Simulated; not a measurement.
# Timings for C2HGeO: HF and r²SCAN

C2HGeO has 5 atoms, and is taken here as neutral and with spin multiplicity 2. A run at the r²SCAN-D4/def2-SVP level (79 basis functions) took 4.2 s, on 1 thread of an Arm Neoverse V1.

Neighbour distances: Ge–C 1.93 to 2.40 Å, C–O 1.18 Å, C–C 1.31 Å, C–H 1.07 Å. Single points, computed with an electronic-structure code. Settings: unrestricted. Each one ran with 1 thread of an Arm Neoverse V1.
- r²SCAN-D4 (def2-SVP, 79 functions; no search from other starts): 4.2 s; energy −2228.51258 hartree
- HF (STO-3G, 34 functions): 0.95 s; energy −2200.84748 hartree

No cost ratio is given, since the runs differ in settings.

The r²SCAN-D4/def2-SVP run was launched with `dft run input.yaml --threads 1 --pin off --max-ram 2610MiB --events-out events.jsonl --progress --plain --runs-dir runs`.

Times are wall-clock times, each measured once on a host shared with other jobs, which makes it rough. The program was a development build of December 2026, and later builds may differ in speed. Unless noted, its times include a search for a lower state from other starts. The results hold for the settings shown, and need not be converged.
